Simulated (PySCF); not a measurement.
How long does PBE0 take for C7H8ClN?

C7H8ClN (SMILES Cc1cc(N)ccc1Cl) has 17 atoms, and is taken here as neutral and with spin multiplicity 1. An NMR calculation at the PBE0/pcSseg-1 level (200 basis functions) finished in 33 s in PySCF, on 1 thread of an Arm Neoverse V1. Every run below took under a minute.

Neighbour distances include: C–Cl 1.74 Å, C–N 1.38 Å, C–C 1.38 to 1.50 Å, N–H 1.01 Å. NMR calculations with field gradients, run with PySCF 2.14.0 (with in-house routines). Settings: pcSseg-1 (200 functions); density fitting.

Method  Mean C shielding (ppm)  Mean H shielding (ppm)  HOMO–LUMO gap (eV)  Wall time  Hardware
PBE0    69.9                    27.44                   5.68                33 s       1 thread, Arm Neoverse V1
ωB97X   71.1                    27.53                   9.85                30 s       1 thread, Intel Xeon 6975P-C (Granite Rapids)

No ratio is drawn from the two times, since the runs differ in hardware and settings.

Times are wall-clock times, each measured once on a shared host, where other jobs can slow it. The results hold for the settings shown, and need not be converged.
